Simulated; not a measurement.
# CH3Cl2CuSi: results and run times by method

CH3Cl2CuSi has 8 atoms, and is taken here as neutral and with spin multiplicity 1. A run at the r²SCAN-D4/def2-SVP level (114 basis functions) finished in 3.9 s, on 2 threads of an Arm Neoverse V1. Every run below took under ten seconds.

Neighbour distances include: Cu–Cl 2.15 Å, Cu–Si 2.95 Å, C–Cl 1.83 Å, Si–C 1.74 Å. No bond of normal length joins CH2ClCuSi and HCl, which come within 1.67 Å. Single points, run with an electronic-structure code. Hardware for each run: 2 threads of an Arm Neoverse V1.

| Method | Basis | Energy (hartree) | Wall time | Notes |
| --- | --- | --- | --- | --- |
| r²SCAN-D4 | def2-SVP (114 functions) | −2889.36028 | 3.9 s | no search from other starts |
| HF | STO-3G (53 functions) | −2853.87578 | 3.0 s |  |

No ratio is drawn from the two times, since the runs differ in settings.

The r²SCAN-D4/def2-SVP run was launched with `dft run input.yaml --threads 2 --pin off --max-ram 4350MiB --events-out events.jsonl --progress --plain --runs-dir runs`.

Each time is the wall time of a single run on a host shared with other jobs, which makes it rough. The program was a development build of December 2026, and later builds may differ in speed. Unless noted, its times include a search for a lower state from other starts. Results belong to these settings; their convergence is not shown here.
